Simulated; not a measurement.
Timings for SnSi2H7: HF and r²SCAN

SnSi2H7 (SMILES [H].[H].[SiH4].[SiH][Sn]) has 10 atoms, and is taken here as neutral and with spin multiplicity 2. A run at the r²SCAN-D4/def2-SVP level (97 basis functions) needed 6.6 s, on 2 threads of an Arm Neoverse V2. Every run below took under ten seconds.

Neighbour distances: Sn–Si 2.66 Å, Si–H 1.45 to 1.50 Å. No bond of normal length joins SiH4, SnSiH, H and H, which come within 2.15 Å. Single points, computed with an electronic-structure code. Settings: unrestricted. Each one ran with 2 threads of an Arm Neoverse V2.

Method     Basis                    Energy (hartree)  Wall time  Notes
r²SCAN-D4  def2-SVP (97 functions)  −797.12276        6.6 s      no search from other starts; core potential
HF         STO-3G (52 functions)    −6538.23723       6.3 s

No cost ratio is given, since the runs differ in settings. ⟨S²⟩ of the unrestricted determinant reaches 1.93, against 0.75 for a pure spin state.

The r²SCAN-D4/def2-SVP run was launched with:
    dft run input.yaml --threads 2 --pin off --max-ram 4350MiB --events-out events.jsonl --progress --plain --runs-dir runs

Times are wall-clock times, each measured once on a shared host, where other jobs can slow it. The program was a development build of December 2026, and later builds may differ in speed. Unless noted, its times include a search for a lower state from other starts. Results belong to these settings; their convergence is not shown here.
